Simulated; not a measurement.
# What HF and r²SCAN cost for C6H8Si

C6H8Si (SMILES C#CC(C#C)[SiH2]C) has 15 atoms, and is taken here as neutral and with spin multiplicity 1. A run at the r²SCAN-D4/def2-SVP level (142 basis functions) finished in 1.6 s, on 2 threads of an Intel Xeon 6975P-C (Granite Rapids). Every run below took under ten seconds.

Neighbour distances: Si–C 1.89 to 1.93 Å, C–C 1.20 to 1.45 Å, Si–H 1.47 Å, C–H 1.05 to 1.10 Å. Single points, run with an electronic-structure code. Each one ran with 2 threads of an Intel Xeon 6975P-C (Granite Rapids).
- r²SCAN-D4 (def2-SVP, 142 functions; no search from other starts): 1.6 s; energy −522.36633 hartree, HOMO–LUMO gap 6.30 eV
- HF (STO-3G, 47 functions): 0.22 s; energy −514.53966 hartree

No cost ratio is given, since the runs differ in settings.

The r²SCAN-D4/def2-SVP run was launched with `dft run input.yaml --threads 2 --pin off --max-ram 5220MiB --events-out events.jsonl --progress --plain --runs-dir runs`.

Times are wall-clock times, each measured once on a host shared with other jobs, which makes it rough. The times of the program are those of a development build of December 2026. Unless noted, its times include a search for a lower state from other starts. Results belong to these settings; their convergence is not shown here.
